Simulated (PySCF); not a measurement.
# The cost of calculations on CH7B2N

CH7B2N (SMILES BNBC) has 11 atoms, and is taken here as neutral and with spin multiplicity 1. An NMR calculation at the B3LYP/pcSseg-2 level (242 basis functions) took 34 s in PySCF, on 1 thread of an Arm Neoverse N1. Every run below took under a minute.

Neighbour distances include: B–N 1.42 to 1.43 Å, B–C 1.57 Å, N–H 1.02 Å, C–H 1.10 Å. NMR calculations, run with PySCF 2.14.0 (with in-house routines). Settings: pcSseg-2 (242 functions); density fitting. Each one ran with 1 thread of an Arm Neoverse N1.

| Method | Mean C shielding (ppm) | Mean H shielding (ppm) | HOMO–LUMO gap (eV) | Wall time |
| --- | --- | --- | --- | --- |
| OPBE | 174.4 | 27.42 | 5.63 | 45 s |
| PBE | 169.2 | 27.37 | 5.50 | 45 s |
| B3LYP | 169.8 | 27.75 | 7.53 | 34 s |
| LC-ωPBE | 178.7 | 27.59 | 13.07 | 54 s |
| PBE0 | 174.5 | 27.54 | 7.94 | 35 s |

On like hardware and at like settings, PBE0 took about 0.76 times as long as PBE. A ratio under one can come from fewer iterations or a quieter host.

Times are wall-clock times, each measured once on a host shared with other jobs, which makes it rough. Results belong to these settings; their convergence is not shown here.
